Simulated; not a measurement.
# WSi11O24: results and run times by method

The system is a supercell of composition WSi11O24 with a charge of +1 per cell. A run at the HSE06 level (36 atoms, 1×1×1 shifted k mesh) finished in 13 s, on one NVIDIA H100 GPU and 4 threads of an AMD EPYC 7R13 (Zen 3). Every run below took under a minute.

Cell: 36 atoms, edges of 9.902, 9.902 and 5.443 Å, angles of 90°, 90° and 120°, 12.84 Å³ per atom. Single points with forces, populations and analysis of states, computed with an electronic-structure code. Settings: a 1×1×1 shifted k mesh; spin-polarised; symmetry off.
- r²SCAN (plane waves to 500 eV with PAW): 33 s on 4 threads of an AMD EPYC 7R13 (Zen 3); gap 1.36 eV, largest force 0.289 eV/Å, net moment 1.00 μB
- HSE06 (plane waves to 420 eV with PAW): 13 s on one NVIDIA H100 GPU and 4 threads of an AMD EPYC 7R13 (Zen 3); gap 2.57 eV, largest force 0.307 eV/Å, net moment 1.00 μB

No cost ratio is given, since the runs differ in hardware and settings.

The HSE06 run was launched with `dft run in.yaml --threads 4 --pin off --max-ram 42750MiB --runs-dir r --events-out ev --progress --plain --backend cuda --devices 0, --max-vram 37GiB`.

Each time is the wall time of a single run on a shared host, where other jobs can slow it. Other jobs may have used the GPU too. The times of the program are those of a development build of December 2026. With spin, its times can include a search for a lower state. Gaps lie between the cell's highest filled and lowest empty level on the k mesh. The 1×1×1 mesh is coarse, and a denser one would cost more. Results belong to these settings; their convergence is not shown here.
